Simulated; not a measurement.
# How long does RPA@PBE take for ReS2?

ReS2 has 3 atoms, and is taken here with a charge of +1 and with spin multiplicity 3, which need not be its ground state. A run at the RPA@PBE/def2-TZVP level (114 basis functions) finished in 1.9 s, on 4 threads of an Arm Neoverse V2, building on an earlier run. Every run below took under a minute.

Neighbour distances: Re–S 2.06 Å. Single points, computed with an electronic-structure code. Settings: def2-TZVP (114 functions); unrestricted; no search from other starts; core potential; started from an earlier run. Each one ran with 4 threads of an Arm Neoverse V2.

| Method | Energy (hartree) | Correlation energy (hartree) | Wall time | Notes |
| --- | --- | --- | --- | --- |
| PBE-D4 | −874.14762 | – | 1.1 s |  |
| B97M-V | −874.20632 | – | 5.5 s |  |
| r²SCAN-D4 | −874.41613 | – | 3.0 s |  |
| B3LYP-D4 | −874.47943 | – | 1.6 s |  |
| r²SCAN0-D4 | −874.32492 | – | 8.0 s |  |
| ωB97M-V | −874.26230 | – | 16 s |  |
| MP2 | −872.98831 | −0.63263 | 2.0 s | 10 frozen orbitals |
| RPA@PBE | −873.34488 | −1.08130 | 1.9 s | 10 frozen orbitals |

No ratio to PBE-D4 is drawn for the higher levels, because of a start from an earlier run. ⟨S²⟩ of the unrestricted determinant reaches 3.35, against 2.00 for a pure spin state.

The RPA@PBE run was launched with `dft run in.yaml --threads 4 --pin off --events-out ev --progress --plain --max-ram 3916MiB`.

Times are wall-clock times, each measured once on a host shared with other jobs, which makes it rough. The program was a development build of December 2026, and later builds may differ in speed. Results belong to these settings; their convergence is not shown here.
